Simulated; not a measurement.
Mo3Os: results and run times by method

The system is a crystal of composition Mo3Os. A run at the r²SCAN level (4 atoms, 10×10×10 k mesh) needed 11 s, on 1 thread of an Intel Xeon Platinum 8259CL (Cascade Lake). Every run below took under a minute.

Cell: 4 atoms, space group Fm-3m, edges of 4.438 Å, angles of 60°, 15.46 Å³ per atom. Single points with forces and stress, computed with an electronic-structure code. Settings: no spin polarisation. Each run used 1 thread of an Intel Xeon Platinum 8259CL (Cascade Lake).

Method  Basis        k mesh    Gap (eV)  Pressure (GPa)  Wall time
PBE     PAW, 420 eV  6×6×6     none      0.4             1.8 s
r²SCAN  PAW, 500 eV  10×10×10  none      −3.6            11 s

No ratio is drawn from the two times, since the runs differ in settings.

The r²SCAN run was launched with:
    dft run input.yaml --threads 1 --pin off --max-ram 2560MiB --backend cpu --events-out ev --progress --plain --runs-dir out

Times are wall-clock times, each measured once on a host shared with other jobs, which makes it rough. The program was a development build of December 2026, and later builds may differ in speed. The results hold for the settings shown, and need not be converged.
